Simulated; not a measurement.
AsH6O: results and run times by method

AsH6O (SMILES [AsH3].[OH3+]) has 8 atoms, and is taken here with a charge of +1 and with spin multiplicity 1. A run at the CCSD(T)/def2-TZVPPD level (196 basis functions) took 12 s, on 4 threads of an Intel Xeon 6975P-C (Granite Rapids).

Neighbour distances: As–H 1.53 to 1.55 Å, O–H 0.97 to 1.03 Å. No bond of normal length joins H3O and AsH3, which come within 1.48 Å. Single points, run with an electronic-structure code. Each one ran with 4 threads of an Intel Xeon 6975P-C (Granite Rapids).

Method     Basis                        Energy (hartree)  Correlation energy (hartree)  Wall time  Notes
PBE-D4     def2-TZVPPD (196 functions)  −2314.00127       –                             0.65 s
revPBE-D4  def2-TZVPPD (196 functions)  −2314.23409       –                             0.65 s
B97M-V     def2-TZVPPD (196 functions)  −2313.98516       –                             1.8 s
r²SCAN-D4  def2-TZVPPD (196 functions)  −2314.37392       –                             1.0 s
HF         STO-3G (29 functions)        −2286.34013       –                             0.10 s
B3LYP-D4   def2-TZVPPD (196 functions)  −2314.47867       –                             0.85 s
HSE06-D4   def2-TZVPPD (196 functions)  −2314.06638       –                             0.95 s
ωB97M-V    def2-TZVPPD (196 functions)  −2314.24937       –                             1.9 s
B2PLYP     def2-TZVPPD (196 functions)  −2313.99377       –                             1.4 s      10 frozen orbitals
MP2        def2-QZVPPD (359 functions)  −2313.18920       −0.85634                      5.5 s      10 frozen orbitals
CCSD(T)    def2-TZVPPD (196 functions)  −2312.88238       −0.59814                      12 s       10 frozen orbitals

With matching settings and hardware, ωB97M-V/def2-TZVPPD took about 1.1 times as long as B97M-V/def2-TZVPPD, B2PLYP/def2-TZVPPD about 0.83 times and CCSD(T)/def2-TZVPPD about 6.6 times. A ratio under one can come from fewer iterations or a quieter host. No ratio to B97M-V/def2-TZVPPD is drawn for B3LYP-D4/def2-TZVPPD, HSE06-D4/def2-TZVPPD or MP2/def2-QZVPPD, because of different settings or a very short run.

The CCSD(T)/def2-TZVPPD run was launched with:
    dft run in.yaml --threads 4 --pin off --events-out ev --progress --plain --max-ram 9574MiB

Times are wall-clock times, each measured once on a host shared with other jobs, which makes it rough. The program was a development build of December 2026, and later builds may differ in speed. Unless noted, its times include a search for a lower state from other starts. The results hold for the settings shown, and need not be converged.
